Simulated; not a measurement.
# LiMo32S64 at 2 levels of theory: results, times and hardware

The system is a supercell of composition LiMo32S64 with a charge of +1 per cell. A run at the HSE06 level (97 atoms, 1×1×1 shifted k mesh) finished in 39 s, on one NVIDIA H100 GPU and 4 threads of an AMD EPYC 7R13 (Zen 3).

Cell: 97 atoms, edges of 12.489, 12.489 and 12.083 Å, angles of 90°, 90° and 120°, 16.83 Å³ per atom. Single points with forces, computed with an electronic-structure code. Settings: a 1×1×1 shifted k mesh; no spin polarisation. Each run used one NVIDIA H100 GPU and 4 threads of an AMD EPYC 7R13 (Zen 3).
- r²SCAN (plane waves to 500 eV with PAW (an earlier set)): 8.8 s; gap 1.42 eV, largest force 0.213 eV/Å
- HSE06 (plane waves to 420 eV with PAW (an earlier set)): 39 s; gap 1.89 eV, largest force 0.560 eV/Å

No ratio is drawn from the two times, since the runs differ in settings.

Times are wall-clock times, each measured once on a shared host, where other jobs can slow it. Other jobs may have used the GPU too. The program was a development build of December 2026, and later builds may differ in speed. Gaps lie between the cell's highest filled and lowest empty level on the k mesh. The results hold for the settings shown, and need not be converged.
